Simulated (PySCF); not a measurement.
# NbSiH3OF4 at 9 levels of theory: results, times and hardware

NbSiH3OF4 has 10 atoms, and is taken here as neutral and with spin multiplicity 1. A run at the CCSD(T)/def2-SVP level (134 basis functions) needed 11 min in PySCF, on 2 threads of an Arm Neoverse V2.

Neighbour distances: Nb–F 1.85 to 1.87 Å, Nb–O 1.83 Å, Si–O 1.67 Å, Si–H 1.48 Å. Single points, computed with PySCF 2.14.0. Settings: density fitting; core potential. Each run used 2 threads of an Arm Neoverse V2.

| Method | Basis | Energy (hartree) | Correlation energy (hartree) | HOMO–LUMO gap (eV) | Dipole (D) | Wall time | Notes |
| --- | --- | --- | --- | --- | --- | --- | --- |
| PBE-D4 | def2-TZVPP (295 functions) | −822.89521 | – | 5.25 | 3.37 | 63 s |  |
| SVWN5 | def2-TZVPP (295 functions) | −819.15181 | – | 5.10 | 3.53 | 47 s |  |
| r²SCAN-D4 | def2-TZVPP (295 functions) | −823.28695 | – | 5.66 | 3.42 | 2.3 min |  |
| B3LYP-D4 | def2-TZVPP (295 functions) | −823.52060 | – | 7.02 | 3.54 | 57 s |  |
| PBE0-D4 | def2-TZVPP (295 functions) | −822.86524 | – | 7.49 | 3.54 | 57 s |  |
| ωB97M-V | def2-TZVPP (295 functions) | −823.22913 | – | 12.02 | 3.44 | 3.4 min |  |
| PBE-QIDH | def2-TZVPP (295 functions) | −822.65773 | – | – | – | 59 s | 10 frozen orbitals |
| MP2 | def2-TZVPP (295 functions) | −822.06186 | −1.82238 | – | – | 20 s | 10 frozen orbitals |
| CCSD(T) | def2-SVP (134 functions) | −820.90787 | −1.40365 | – | – | 11 min | 10 frozen orbitals |

With matching settings and hardware, ωB97M-V/def2-TZVPP took about 3.3 times as long as PBE-D4/def2-TZVPP, PBE-QIDH/def2-TZVPP about as long and MP2/def2-TZVPP about 0.32 times. A ratio under one can come from fewer iterations or a quieter host. No ratio to PBE-D4/def2-TZVPP is drawn for CCSD(T)/def2-SVP, since the runs differ in settings.

The CCSD(T)/def2-SVP run was launched with `python input.py`.

Times are wall-clock times, each measured once on a host shared with other jobs, which makes it rough. Results belong to these settings; their convergence is not shown here.
